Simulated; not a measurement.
# The cost of calculations on Ti4Pb2O9F2

The system is a crystal of composition Ti4Pb2O9F2. A run at the r²SCAN level (17 atoms, 6×6×3 k mesh) finished in 81 s, on 1 thread of an Intel Xeon 6975P-C (Granite Rapids). Every run below took under five minutes.

Cell: 17 atoms, space group C2/m, edges of 7.754, 7.754 and 10.496 Å, angles of 131.9°, 131.9° and 28.7°, 12.92 Å³ per atom. Single points with forces, stress, populations and field gradients, run with an electronic-structure code. Settings: a 6×6×3 k mesh; no spin polarisation. Hardware for each run: 1 thread of an Intel Xeon 6975P-C (Granite Rapids).

| Method | Basis | Gap (eV) | Pressure (GPa) | Largest force (eV/Å) | Wall time | Notes |
| --- | --- | --- | --- | --- | --- | --- |
| PBE | PAW, 420 eV | 2.38 | −0.8 | 0.126 | 36 s |  |
| r²SCAN | PAW, 500 eV | 2.71 | −5.1 | 0.245 | 81 s | also fields on a grid |

No ratio is drawn from the two times, since the runs differ in settings.

The r²SCAN run was launched with `dft run input.yaml --threads 1 --pin off --max-ram 2560MiB --backend cpu --events-out ev --progress --plain --runs-dir out`.

Times are wall-clock times, each measured once on a shared host, where other jobs can slow it. The times of the program are those of a development build of December 2026. Gaps are read on the k mesh, which can miss the band edges. The results hold for the settings shown, and need not be converged.
